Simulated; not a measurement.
# Timings for InSi2H6Cl: HF and r²SCAN

InSi2H6Cl (SMILES [SiH3][SiH]1[Cl+][InH2-]1) has 10 atoms, and is taken here as neutral and with spin multiplicity 1. A run at the r²SCAN-D4/def2-SVP level (110 basis functions) needed 2.9 s, on 2 threads of an Intel Xeon Platinum 8259CL (Cascade Lake). Every run below took under ten seconds.

Neighbour distances include: In–Cl 2.56 Å, In–Si 2.58 Å, Si–Cl 2.34 Å, Si–Si 2.35 Å. Single points, computed with an electronic-structure code. Hardware for each run: 2 threads of an Intel Xeon Platinum 8259CL (Cascade Lake).

| Method | Basis | Energy (hartree) | HOMO–LUMO gap (eV) | Wall time | Notes |
| --- | --- | --- | --- | --- | --- |
| r²SCAN-D4 | def2-SVP (110 functions) | −1232.58410 | 3.93 | 2.9 s | no search from other starts; core potential |
| HF | STO-3G (60 functions) | −6712.22660 | – | 0.97 s |  |

No cost ratio is given, since the runs differ in settings.

The r²SCAN-D4/def2-SVP run was launched with `dft run input.yaml --threads 2 --pin off --max-ram 4350MiB --events-out events.jsonl --progress --plain --runs-dir runs`.

Each time is the wall time of a single run on a host shared with other jobs, which makes it rough. The times of the program are those of a development build of December 2026. Unless noted, its times include a search for a lower state from other starts. The results hold for the settings shown, and need not be converged.
